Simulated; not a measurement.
# The cost of calculations on Si18CN24

The system is a supercell of composition Si18CN24 with a charge of +1 per cell. A run at the HSE06 level (43 atoms, 1×1×1 shifted k mesh) needed 35 s, on 8 threads of an Intel Xeon 6975P-C (Granite Rapids), building on an earlier run. Every run below took under a minute.

Cell: 43 atoms, edges of 7.663, 7.663 and 8.778 Å, angles of 90°, 90° and 120°, 10.38 Å³ per atom. Single points with forces, run with an electronic-structure code. Settings: spin-polarised; total moment held. Each run used 8 threads of an Intel Xeon 6975P-C (Granite Rapids).

| Method | Basis | k mesh | Gap (eV) | Largest force (eV/Å) | Net moment (μB) | Wall time | Notes |
| --- | --- | --- | --- | --- | --- | --- | --- |
| PBE | PAW (an earlier set), 420 eV | 2×2×2 shifted | 1.49 | 0.174 | 1.00 | 10 s | started from an earlier run; also populations, field gradients and analysis of states |
| r²SCAN | PAW (an earlier set), 500 eV | 1×1×1 shifted | 2.61 | 0.158 | 1.00 | 6.8 s |  |
| HSE06 | PAW (an earlier set), 420 eV | 1×1×1 shifted | 3.40 | 0.357 | 1.00 | 35 s | started from an earlier run; also populations, field gradients and analysis of states |

No ratio to PBE is drawn for r²SCAN or HSE06, since the runs differ in settings.

The HSE06 run was launched with `dft run input.yaml --threads 8 --pin off --max-ram 18841MiB --backend cpu --events-out ev --progress --plain --runs-dir out`.

Each time is the wall time of a single run on a shared host, where other jobs can slow it. The program was a development build of December 2026, and later builds may differ in speed. With spin, its times can include a search for a lower state. Gaps lie between the cell's highest filled and lowest empty level on the k mesh. The 1×1×1 mesh is coarse, and a denser one would cost more. Results belong to these settings; their convergence is not shown here.
